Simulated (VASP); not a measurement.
# The cost of calculations on Mo6Si4

The system is an interface cell of composition Mo6Si4. A run at the r²SCAN+rVV10 level (10 atoms, 8×8×1 k mesh) needed 39 min in VASP, with 1 MPI rank on an AMD EPYC (Zen 5).

Cell: 10 atoms, edges of 3.216, 3.216 and 24.870 Å, angles of 90°. Single point with forces, stress and fields on a grid, run with VASP 6.6.1. Settings: plane waves to 400 eV with PAW (Mo_sv, Si); a 10×10×1 k mesh; no spin polarisation. PBE took 8.9 min with 1 MPI rank on an AMD EPYC (Zen 5). Result: no gap, largest force 0.026 eV/Å.

Another structure of this composition: 10 atoms, edges of 3.195, 3.195 and 25.151 Å, angles of 90°. Single point with forces and stress, run with VASP 6.6.1. Settings: plane waves to 440 eV with PAW (Mo_sv, Si); an 8×8×1 k mesh; no spin polarisation. r²SCAN+rVV10 took 39 min with 1 MPI rank on an AMD EPYC (Zen 5). Result: no gap, largest force 0.086 eV/Å.

The time of r²SCAN+rVV10 includes a first step with PBE, which took 9.3 min.

Each step of the r²SCAN+rVV10 run was launched with `mpirun -np 1 vasp_std > vasp.out`.

Each time is the wall time of a single run on a host shared with other jobs, which makes it rough. The results hold for the settings shown, and need not be converged.
